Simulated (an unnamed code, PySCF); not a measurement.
# How long does CCSD(T) take for SiH2OCl?

SiH2OCl (SMILES O[SiH]Cl) has 5 atoms, and is taken here as neutral and with spin multiplicity 4, which need not be its ground state. A run at the CCSD(T)/def2-TZVP level (117 basis functions) took 3.3 min in the unnamed code, on 1 thread of an Arm Neoverse V1. Every run below took under five minutes.

Neighbour distances: Si–Cl 2.07 Å, Si–O 1.64 Å, Si–H 1.49 Å, O–H 0.96 Å. Single points, computed with the unnamed code. Settings: unrestricted.

| Method | Basis | Energy (hartree) | Correlation energy (hartree) | Wall time | Hardware | Notes |
| --- | --- | --- | --- | --- | --- | --- |
| PBE | STO-3G (25 functions) | −815.91314 | – | 4.5 s | 1 thread, Arm Neoverse V2 |  |
| SVWN5 | STO-3G (25 functions) | −813.08238 | – | 2.4 s | 1 thread, Arm Neoverse V2 |  |
| r²SCAN | STO-3G (25 functions) | −816.30142 | – | 12 s | 1 thread, Arm Neoverse V2 |  |
| HF | STO-3G (25 functions) | −814.87201 | – | 0.54 s | 1 thread, Arm Neoverse V2 |  |
| B3LYP | STO-3G (25 functions) | −816.34201 | – | 3.9 s | 1 thread, Arm Neoverse V2 |  |
| HSE06 | STO-3G (25 functions) | −816.01310 | – | 4.8 s | 1 thread, Arm Neoverse V2 |  |
| ωB97M-V | STO-3G (25 functions) | −816.40152 | – | 87 s | 1 thread, Arm Neoverse V2 |  |
| B2PLYP | STO-3G (25 functions) | −815.93103 | – | 4.8 s | 1 thread, Arm Neoverse V2 | 11 frozen orbitals |
| MP2 | STO-3G (25 functions) | −814.91557 | −0.04356 | 0.50 s | 1 thread, Arm Neoverse V2 | 11 frozen orbitals |
| RPA@PBE | STO-3G (25 functions) | −815.02265 | −0.22178 | 7.5 s | 1 thread, Arm Neoverse V2 | 11 frozen orbitals |
| CCSD(T) | STO-3G (25 functions) | −814.93895 | −0.06694 | 0.80 s | 1 thread, Arm Neoverse V2 | 11 frozen orbitals |
| CCSD(T) | def2-TZVP (117 functions) | −824.84391 | −0.53728 | 3.3 min | 1 thread, Arm Neoverse V1 | 11 frozen orbitals |
| CCSDT | STO-3G (25 functions) | −814.94038 | −0.06837 | 2.1 s | 1 thread, Arm Neoverse V2 | 11 frozen orbitals |
| CCSDT(Q) | STO-3G (25 functions) | −814.94051 | −0.06850 | 2.8 s | 1 thread, Arm Neoverse V2 | 11 frozen orbitals |
| full CI | STO-3G (25 functions) | −814.94050 | – | 20 s | 1 thread, Arm Neoverse V2 | 11 frozen orbitals |

No ratio to PBE/STO-3G is drawn for the higher levels, because of different hardware or settings or searches for a lower state. CCSDT(Q)/STO-3G lies 1.56 millihartree below CCSD(T)/STO-3G. The T1 diagnostic reaches 0.049, so coupled cluster is less dependable here than usual.

The geometry is the same as above. Single points, computed with PySCF 2.14.0. Settings: STO-3G (25 functions); unrestricted. Hardware for each run: 1 thread of an Arm Neoverse V1.

| Method | Energy (hartree) | Correlation energy (hartree) | Dipole (D) | Notes |
| --- | --- | --- | --- | --- |
| PBE | −815.91315 | – | 3.03 |  |
| r²SCAN | −816.30143 | – | 3.31 |  |
| B3LYP | −816.34201 | – | 3.28 |  |
| MP2 | −814.88682 | −0.05569 | – | 11 frozen orbitals |
| CISD | −814.90676 | −0.07563 | – | 11 frozen orbitals |
| CCSD(T) | −814.91254 | −0.08142 | – | 11 frozen orbitals |

MP2 gives 68 % of the correlation energy of CCSD(T).

The CCSD(T)/def2-TZVP run was launched with `dft run in.yaml --threads 1 --pin off --max-ram 2610MiB --events-out events.jsonl --progress --plain --runs-dir runs`.

Times are wall-clock times, each measured once on a host shared with other jobs, which makes it rough. The unnamed code was a development build of December 2026, and later builds may differ in speed. Unless noted, its times include a search for a lower state from other starts. Results belong to these settings; their convergence is not shown here.
